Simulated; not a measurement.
# What PBE and r²SCAN cost for LiBH4

The system is a periodic cell of composition LiBH4. A run at the r²SCAN level (24 atoms, 4×6×6 k mesh) finished in 12 min, on 1 thread of an Arm Neoverse V1.

Cell: 24 atoms, space group Aea2, edges of 8.869, 4.816 and 4.816 Å, angles of 90.9°, 90° and 90°, 8.57 Å³ per atom. Single points, computed with an electronic-structure code. Settings: a 4×6×6 k mesh; no spin polarisation. Each one ran with 1 thread of an Arm Neoverse V1.

| Method | Basis | Gap (eV) | Pressure (GPa) | Largest force (eV/Å) | Wall time | Notes |
| --- | --- | --- | --- | --- | --- | --- |
| PBE | PAW, 420 eV | 6.20 | – | – | 66 s | started from an earlier run; also analysis of states |
| r²SCAN | PAW, 500 eV | 6.72 | −1.0 | 0.112 | 12 min | also forces, stress, bands on a path, DOS, populations and fields on a grid |

No ratio is drawn from the two times, since the runs differ in settings.

The r²SCAN run was launched with `dft run input.yaml --threads 1 --pin off --max-ram 2560MiB --backend cpu --events-out ev --progress --plain --runs-dir out`.

Each time is the wall time of a single run on a shared host, where other jobs can slow it. The times of the program are those of a development build of December 2026. Gaps are read on the k mesh, which can miss the band edges. The results hold for the settings shown, and need not be converged.
